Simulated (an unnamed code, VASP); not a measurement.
# Al4AsN3: results and run times by method

The system is a crystal of composition Al4AsN3. A run at the r²SCAN level (8 atoms, 8×6×6 k mesh) took 7.1 s in the unnamed code, on 4 threads of an AMD EPYC 9R45 (Zen 5).

Cell: 8 atoms, space group Amm2, edges of 3.229, 5.834 and 5.834 Å, angles of 70.5°, 90° and 90°, 12.95 Å³ per atom. Single points with forces, stress and bands on a path, computed with the unnamed code. Settings: an 8×6×6 k mesh; no spin polarisation. Each one ran with 4 threads of an AMD EPYC 9R45 (Zen 5).
- PBE (plane waves to 420 eV with PAW; also fields on a grid): 4.3 s; no gap, pressure 3.6 GPa, largest force 0.141 eV/Å
- r²SCAN (plane waves to 500 eV with PAW): 7.1 s; no gap, pressure 0.1 GPa, largest force 0.010 eV/Å

No cost ratio is given, since the runs differ in settings.

Starting cell: 8 atoms, space group Amm2, edges of 3.251, 5.883 and 5.883 Å, angles of 70.5°, 90° and 90°, 13.26 Å³ per atom. Relaxation of cell and atoms, computed with VASP 6.6.1. Settings: plane waves to 660 eV with PAW (Al, As, N); an 8×4×4 k mesh; no spin polarisation; r²SCAN. Result: relaxed volume 12.94 Å³/atom, no gap.

r²SCAN includes a first relaxation with PBE.

The r²SCAN (unnamed code) run was launched with `dft run input.yaml --threads 4 --pin off --max-ram 6451MiB --backend cpu --events-out ev --progress --plain --runs-dir out`.

Times are wall-clock times, each measured once on a host shared with other jobs, which makes it rough. The times of the unnamed code are those of a development build of December 2026. Results belong to these settings; their convergence is not shown here.
